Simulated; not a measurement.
# How long does r²SCAN take for Hf2ZrSe6?

The system is a crystal of composition Hf2ZrSe6. A run at the r²SCAN level (9 atoms, 12×12×2 k mesh) took 2.6 min, on 4 threads of an Arm Neoverse V2. Every run below took under ten minutes.

Cell: 9 atoms, space group P-3m1, edges of 3.781, 3.781 and 20.990 Å, angles of 90°, 90° and 120°, 28.88 Å³ per atom. Single points with forces and stress, run with an electronic-structure code. Settings: no spin polarisation.
- LDA (plane waves to 420 eV with PAW; 12×12×2 mesh; also bands on a path, DOS, Bader charges, populations and fields on a grid): 7.1 min on 1 thread of an Arm Neoverse V1; gap 0.35 eV, pressure −4.5 GPa, largest force 0.529 eV/Å
- PBE (plane waves to 420 eV with PAW; 6×6×1 mesh): 3.1 s on 4 threads of an Arm Neoverse V2; gap 0.42 eV, pressure 0.1 GPa, largest force 0.018 eV/Å
- r²SCAN (plane waves to 500 eV with PAW; 12×12×2 mesh; also bands on a path, DOS, Bader charges, populations and fields on a grid): 2.6 min on 4 threads of an Arm Neoverse V2; gap 0.74 eV, pressure −0.9 GPa, largest force 0.219 eV/Å

No ratio to PBE is drawn for r²SCAN, since the runs differ in settings.

The r²SCAN run was launched with `dft run input.yaml --threads 4 --pin off --max-ram 8192MiB --backend cpu --events-out ev --progress --plain --runs-dir out`.

Each time is the wall time of a single run on a host shared with other jobs, which makes it rough. The program was a development build of December 2026, and later builds may differ in speed. Gaps are read on the k mesh, which can miss the band edges. Results belong to these settings; their convergence is not shown here.
